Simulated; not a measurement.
# Timings for CHFOSi: r²SCAN, CCSD(T) and more

CHFOSi (SMILES [O-]C=[Si]F) has 5 atoms, and is taken here with a charge of −1 and with spin multiplicity 2. A run at the CCSD(T)/def2-SVPD level (98 basis functions) took 20 s, on 2 threads of an Arm Neoverse V1. Every run below took under a minute.

Neighbour distances: Si–F 1.74 Å, Si–C 1.89 Å, C–O 1.25 Å, C–H 1.14 Å. Single points, run with an electronic-structure code. Settings: unrestricted. Each run used 2 threads of an Arm Neoverse V1.

| Method | Basis | Energy (hartree) | Correlation energy (hartree) | Wall time | Notes |
| --- | --- | --- | --- | --- | --- |
| PBE0 | def2-TZVPD (169 functions) | −503.06570 | – | 5.4 s | also forces |
| MP2 | def2-TZVPPD (182 functions) | −502.54828 | −0.74230 | 4.8 s | 8 frozen orbitals |
| CCSD(T) | def2-SVPD (98 functions) | −502.10919 | −0.65376 | 20 s | 8 frozen orbitals |

No ratio to PBE0/def2-TZVPD is drawn for MP2/def2-TZVPPD or CCSD(T)/def2-SVPD, since the runs differ in settings.

Another geometry was used too. Neighbour distances: Si–F 1.77 Å, Si–C 1.84 Å, C–O 1.27 Å, C–H 1.13 Å. Single point, run with an electronic-structure code. Settings: def2-SVPD (98 functions); unrestricted; no search from other starts. r²SCAN-D4 took 2.7 s on 2 threads of an Arm Neoverse V1. Result: energy −502.93872 hartree.

The CCSD(T)/def2-SVPD run was launched with `dft run input.yaml --threads 2 --pin off --max-ram 4350MiB --events-out events.jsonl --progress --plain --runs-dir runs`.

Times are wall-clock times, each measured once on a host shared with other jobs, which makes it rough. The program was a development build of December 2026, and later builds may differ in speed. Unless noted, its times include a search for a lower state from other starts. The results hold for the settings shown, and need not be converged.
